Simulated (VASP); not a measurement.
# How long does r²SCAN take for ScIr3Si?

The system is a crystal of composition ScIr3Si. A run at the r²SCAN level (5 atoms, 8×8×8 k mesh) finished in 3.7 min in VASP, with 1 MPI rank on an AMD EPYC 7R43 (Zen 3). Every run below took under five minutes.

Cell: 5 atoms, space group Pm-3m, edges of 4.165 Å, angles of 90°, 14.45 Å³ per atom. Single point, computed with VASP 6.6.1. Settings: plane waves to 500 eV with PAW (Ir, Sc_sv, Si); an 8×8×8 k mesh; no spin polarisation. PBE took 53 s with 1 MPI rank on an Intel Xeon Platinum 8481C (Sapphire Rapids). Result: no gap, pressure 50.6 GPa.

Another cell: 5 atoms, space group Pm-3m, edges of 4.212 Å, angles of 90°, 14.94 Å³ per atom. Single point, run with VASP 6.6.1. Settings: plane waves to 550 eV with PAW (Ir, Sc_sv, Si); an 8×8×8 k mesh; no spin polarisation. r²SCAN took 3.7 min with 1 MPI rank on an AMD EPYC 7R43 (Zen 3). Result: no gap, pressure 34.8 GPa.

The time of r²SCAN includes a first step with PBE, which took 56 s.

Each step of the r²SCAN run was launched with `mpirun -np 1 vasp_std > vasp.out`.

Each time is the wall time of a single run on a shared host, where other jobs can slow it. The results hold for the settings shown, and need not be converged.
